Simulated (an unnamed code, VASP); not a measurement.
Timings for MgCd2P2: PBE and r²SCAN

The system is a crystal of composition MgCd2P2. A run at the r²SCAN level (5 atoms, 12×12×4 k mesh) needed 15 s in the unnamed code, on 2 threads of an Arm Neoverse V2.

Cell: 5 atoms, space group P-3m1, edges of 4.184, 4.184 and 6.793 Å, angles of 90°, 90° and 120°, 20.60 Å³ per atom. Single points with forces, stress and bands on a path, computed with the unnamed code. Settings: a 12×12×4 k mesh; no spin polarisation. Each one ran with 2 threads of an Arm Neoverse V2.

Method  Basis        Gap (eV)  Pressure (GPa)  Largest force (eV/Å)  Wall time
PBE     PAW, 420 eV  0.44      1.3             0.139                 6.0 s
r²SCAN  PAW, 500 eV  0.81      0.0             0.008                 15 s

No ratio is drawn from the two times, since the runs differ in settings.

Starting cell: 5 atoms, space group P-3m1, edges of 4.154, 4.154 and 6.707 Å, angles of 90°, 90° and 120°, 20.05 Å³ per atom. Relaxation of cell and atoms, computed with VASP 6.6.1. Settings: plane waves to 660 eV with PAW (Cd, Mg, P); a 6×6×4 k mesh; no spin polarisation; r²SCAN+rVV10. Result: relaxed volume 20.37 Å³/atom, gap 0.97 eV.

r²SCAN+rVV10 includes a first relaxation with PBE.

The r²SCAN run was launched with:
    dft run input.yaml --threads 2 --pin off --max-ram 3686MiB --backend cpu --events-out ev --progress --plain --runs-dir out

Times are wall-clock times, each measured once on a shared host, where other jobs can slow it. The times of the unnamed code are those of a development build of December 2026. Gaps are read on the k mesh, which can miss the band edges. The results hold for the settings shown, and need not be converged.
